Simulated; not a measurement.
What PBE and CCSD(T) cost for Si2NH5OF

Si2NH5OF has 10 atoms, and is taken here as neutral and with spin multiplicity 2. A run at the CCSD(T)/def2-TZVPP level (247 basis functions) needed 8.0 s, on one NVIDIA H100 GPU and 4 threads of an AMD EPYC 7R13 (Zen 3).

Neighbour distances include: Si–F 1.60 Å, Si–O 1.64 Å, Si–N 1.71 to 1.73 Å, Si–H 1.48 to 1.49 Å. The geometry need not be a minimum. Single points, run with an electronic-structure code. Settings: unrestricted.

Method     Basis                       Energy (hartree)  Correlation energy (hartree)  Wall time  Hardware                                            Notes
BLYP-D4    def2-TZVPP (247 functions)  −812.03032        –                             2.5 s      4 threads, AMD EPYC 7R13 (Zen 3)
PBE-D4     def2-TZVPP (247 functions)  −811.51774        –                             2.6 s      4 threads, AMD EPYC 7R13 (Zen 3)
B97M-V     def2-TZVPP (247 functions)  −811.83794        –                             8.5 s      4 threads, AMD EPYC 7R13 (Zen 3)
r²SCAN-D4  def2-TZVPP (247 functions)  −811.90369        –                             5.5 s      4 threads, AMD EPYC 7R13 (Zen 3)
B3LYP-D4   def2-TZVPP (247 functions)  −812.11638        –                             4.3 s      4 threads, AMD EPYC 7R13 (Zen 3)
PBE0-D4    def2-TZVPP (247 functions)  −811.57840        –                             4.0 s      4 threads, AMD EPYC 7R13 (Zen 3)
ωB97M-V    def2-TZVPP (247 functions)  −811.94533        –                             11 s       4 threads, AMD EPYC 7R13 (Zen 3)
PBE-QIDH   def2-TZVPP (247 functions)  −811.37723        –                             6.0 s      4 threads, AMD EPYC 7R13 (Zen 3)                    13 frozen orbitals
MP2        def2-QZVPP (461 functions)  −810.82670        −0.99635                      6.5 s      1 × NVIDIA H100 + 4 threads, AMD EPYC 7R13 (Zen 3)  13 frozen orbitals
RPA@PBE    def2-TZVPP (247 functions)  −811.21575        −1.48830                      6.0 s      4 threads, AMD EPYC 7R13 (Zen 3)                    13 frozen orbitals
CCSD(T)    def2-TZVPP (247 functions)  −810.78380        −0.98419                      8.0 s      1 × NVIDIA H100 + 4 threads, AMD EPYC 7R13 (Zen 3)  13 frozen orbitals

No ratio to PBE-D4/def2-TZVPP is drawn for the higher levels, because of different hardware or settings or searches for a lower state.

Neighbour distances at the start include: Si–F 1.62 Å, Si–O 1.65 Å, Si–N 1.73 Å, Si–H 1.49 Å. Geometry optimisation, run with an electronic-structure code. Settings: def2-TZVP (197 functions); unrestricted. PBE0-D4 took 40 s on one NVIDIA H100 GPU and 4 threads of an AMD EPYC 7R13 (Zen 3). Result: energy −811.57301 hartree, dipole 2.31 D.

The CCSD(T)/def2-TZVPP run was launched with:
    dft run in.yaml --threads 4 --pin off --events-out ev --progress --plain --max-ram 66560MiB --backend cuda --devices 0, --max-vram 37GiB

Times are wall-clock times, each measured once on a shared host, where other jobs can slow it. Other jobs may have used the GPU too. The program was a development build of December 2026, and later builds may differ in speed. Unless noted, its times include a search for a lower state from other starts. The results hold for the settings shown, and need not be converged.
